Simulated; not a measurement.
# Timings for CH7BFGeN: PBE, CCSD(T) and more

CH7BFGeN has 12 atoms, and is taken here as neutral and with spin multiplicity 1. A run at the CCSD(T)/def2-TZVPP level (270 basis functions) needed 6.9 min, on 4 threads of an Intel Xeon at 2.5 GHz. Every run below took under ten minutes.

Neighbour distances include: Ge–N 1.84 Å, B–F 1.32 Å, C–N 1.45 Å, B–C 1.56 Å. Single points, computed with an electronic-structure code. Hardware for each run: 4 threads of an Intel Xeon at 2.5 GHz.

| Method | Basis | Energy (hartree) | Correlation energy (hartree) | HOMO–LUMO gap (eV) | Dipole (D) | Wall time | Notes |
| --- | --- | --- | --- | --- | --- | --- | --- |
| PBE-D4 | def2-TZVPP (270 functions) | −2298.31730 | – | 3.67 | 0.89 | 6.0 s | also forces |
| r²SCAN-D4 | def2-TZVPP (270 functions) | −2298.77147 | – | 4.36 | 0.96 | 12 s | also forces |
| B3LYP-D4 | def2-TZVPP (270 functions) | −2298.96766 | – | 5.61 | 1.01 | 15 s | also forces |
| PBE0-D4 | def2-TZVPP (270 functions) | −2298.39205 | – | 6.11 | – | 10 s |  |
| ωB97X-V | def2-TZVPP (270 functions) | −2298.63989 | – | 10.76 | – | 21 s |  |
| B2PLYP | def2-TZVPP (270 functions) | −2298.36509 | – | – | – | 16 s | 13 frozen orbitals |
| MP2 | def2-QZVPP (527 functions) | −2297.38678 | −1.31329 | – | – | 67 s | 13 frozen orbitals |
| CCSD(T) | def2-TZVPP (270 functions) | −2297.08673 | −1.06589 | – | – | 6.9 min | 13 frozen orbitals |

With matching settings and hardware, r²SCAN-D4/def2-TZVPP took about 1.9 times as long as PBE-D4/def2-TZVPP, and B3LYP-D4/def2-TZVPP about 2.4 times. No ratio to PBE-D4/def2-TZVPP is drawn for the other higher levels, since the runs differ in settings.

The CCSD(T)/def2-TZVPP run was launched with `dft run in.yaml --threads 4 --pin off --events-out ev --progress --plain --max-ram 10444MiB`.

Each time is the wall time of a single run on a host shared with other jobs, which makes it rough. The program was a development build of December 2026, and later builds may differ in speed. Unless noted, its times include a search for a lower state from other starts. Results belong to these settings; their convergence is not shown here.
